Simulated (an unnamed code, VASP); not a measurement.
# The cost of calculations on FeHO2

The system is a crystal of composition FeHO2. A run at the r²SCAN level (8 atoms, 4×4×6 k mesh) took 16 min in VASP, with 1 MPI rank on an Intel Xeon Platinum 8488C (Sapphire Rapids).

Starting cell: 8 atoms, space group Pmn2_1, edges of 2.994, 4.432 and 4.937 Å, angles of 90°, 8.19 Å³ per atom. Relaxation of cell and atoms, computed with the unnamed code. Further output: populations. Settings: plane waves to 420 eV with PAW; a 6×4×4 k mesh; spin-polarised; PBE. Result: relaxed volume 8.43 Å³/atom, gap 0.42 eV.

Another cell: 8 atoms, space group Pmn2_1, edges of 4.996, 4.485 and 3.030 Å, angles of 90°, 8.49 Å³ per atom. Single point with forces, stress and populations, run with VASP 6.6.1. Settings: plane waves to 660 eV with PAW (Fe, H, O); a 4×4×6 k mesh; spin-polarised. r²SCAN took 16 min with 1 MPI rank on an Intel Xeon Platinum 8488C (Sapphire Rapids). Result: gap 0.44 eV, pressure −6.9 GPa, largest force 2.102 eV/Å, net moment 10.00 μB.

The forces show that the atoms are well away from equilibrium. The time of r²SCAN includes a first step with PBE, which took 5.8 min.

Each step of the r²SCAN run was launched with `mpirun -np 1 vasp_std > vasp.out`.

Times are wall-clock times, each measured once on a shared host, where other jobs can slow it. The unnamed code was a development build of December 2026. Gaps are read on the k mesh, which can miss the band edges. Results belong to these settings; their convergence is not shown here.
